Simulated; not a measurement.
# How long does r²SCAN take for Be3Cd2O3?

The system is a crystal of composition Be3Cd2O3. A run at the r²SCAN level (8 atoms, 12×12×12 k mesh) took 2.4 min, on 1 thread of an Intel Xeon at 2.7 GHz. Every run below took under five minutes.

Starting cell: 8 atoms, space group R3m, edges of 16.132 Å, angles of 9.8°, 13.20 Å³ per atom. Relaxation of cell and atoms, run with an electronic-structure code. Settings: plane waves to 420 eV with PAW; a 6×6×6 k mesh; no spin polarisation. PBE took 2.7 min on 1 thread of an Intel Xeon at 2.7 GHz. Result: relaxed volume 14.50 Å³/atom, no gap.

Another cell: 8 atoms, space group R3m, edges of 19.041 Å, angles of 8.3°, 15.43 Å³ per atom. Single point with forces and stress, run with an electronic-structure code. Settings: plane waves to 500 eV with PAW; a 12×12×12 k mesh; no spin polarisation. r²SCAN took 2.4 min on 1 thread of an Intel Xeon at 2.7 GHz. Result: no gap, pressure −2.4 GPa, largest force 0.017 eV/Å.

The r²SCAN run was launched with `dft run input.yaml --threads 1 --pin off --max-ram 2560MiB --backend cpu --events-out ev --progress --plain --runs-dir out`.

Each time is the wall time of a single run on a host shared with other jobs, which makes it rough. The times of the program are those of a development build of December 2026. Results belong to these settings; their convergence is not shown here.
